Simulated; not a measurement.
# H2Cl at 2 levels of theory: results, times and hardware

H2Cl has 3 atoms, and is taken here with a charge of −1 and with spin multiplicity 1. A run at the MP2/aug-cc-pVTZ level needed 0.88 s, on 1 thread of an Intel Xeon Platinum 8488C (Sapphire Rapids). Every run below took under ten seconds.

No bond of normal length joins Cl, H and H, which come within 1.69 Å. Single points with forces, run with an electronic-structure code. Settings: aug-cc-pVTZ.
- PBE0-D4: 1.7 s on 1 thread of an Arm Neoverse N1; energy −461.18883 hartree
- MP2: 0.88 s on 1 thread of an Intel Xeon Platinum 8488C (Sapphire Rapids); energy −460.81661 hartree, correlation energy −0.25362 hartree

No cost ratio is given, since the runs differ in hardware.

The MP2 run was launched with `dft run input.yaml --threads 1 --pin off --max-ram 2560MiB --backend cpu --events-out ev --progress --plain --runs-dir out`.

Each time is the wall time of a single run on a host shared with other jobs, which makes it rough. The program was a development build of December 2026, and later builds may differ in speed. Unless noted, its times include a search for a lower state from other starts. The results hold for the settings shown, and need not be converged.
